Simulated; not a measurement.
# TiNH4O2Cl: results and run times by method

TiNH4O2Cl has 9 atoms, and is taken here with a charge of +1 and with spin multiplicity 2. A run at the CCSD(T)/def2-TZVPP level (255 basis functions) took 26 s, on one NVIDIA H100 GPU and 2 threads of an AMD EPYC 7R13 (Zen 3).

Neighbour distances include: Ti–Cl 2.23 Å, Ti–O 1.78 to 1.79 Å, Ti–N 1.86 Å, O–H 0.96 Å. Single points, computed with an electronic-structure code. Settings: unrestricted.

| Method | Basis | Energy (hartree) | Correlation energy (hartree) | Wall time | Hardware | Notes |
| --- | --- | --- | --- | --- | --- | --- |
| PBE-D4 | def2-TZVPP (255 functions) | −1516.65171 | – | 18 s | 2 threads, AMD EPYC 7R13 (Zen 3) |  |
| r²SCAN-D4 | def2-TZVPP (255 functions) | −1517.11065 | – | 29 s | 2 threads, AMD EPYC 7R13 (Zen 3) |  |
| B3LYP-D4 | def2-TZVPP (255 functions) | −1517.29871 | – | 22 s | 2 threads, AMD EPYC 7R13 (Zen 3) |  |
| PBE0-D4 | def2-TZVPP (255 functions) | −1516.67435 | – | 17 s | 2 threads, AMD EPYC 7R13 (Zen 3) |  |
| ωB97M-V | def2-TZVPP (255 functions) | −1517.08493 | – | 46 s | 2 threads, AMD EPYC 7R13 (Zen 3) |  |
| B2PLYP | def2-TZVPP (255 functions) | −1516.81999 | – | 23 s | 2 threads, AMD EPYC 7R13 (Zen 3) | 13 frozen orbitals |
| MP2 | def2-QZVPP (454 functions) | −1515.82324 | −1.38322 | 18 s | 1 × NVIDIA H100 + 2 threads, AMD EPYC 7R13 (Zen 3) | 13 frozen orbitals |
| CCSD(T) | def2-TZVPP (255 functions) | −1515.77057 | −1.36821 | 26 s | 1 × NVIDIA H100 + 2 threads, AMD EPYC 7R13 (Zen 3) | 13 frozen orbitals |

No ratio to PBE-D4/def2-TZVPP is drawn for the higher levels, because of different hardware or settings or searches for a lower state.

The CCSD(T)/def2-TZVPP run was launched with `dft run in.yaml --threads 2 --pin off --events-out ev --progress --plain --max-ram 22528MiB --backend cuda --devices 0, --max-vram 18GiB`.

Each time is the wall time of a single run on a host shared with other jobs, which makes it rough. Other jobs may have used the GPU too. The program was a development build of December 2026, and later builds may differ in speed. Unless noted, its times include a search for a lower state from other starts. Results belong to these settings; their convergence is not shown here.
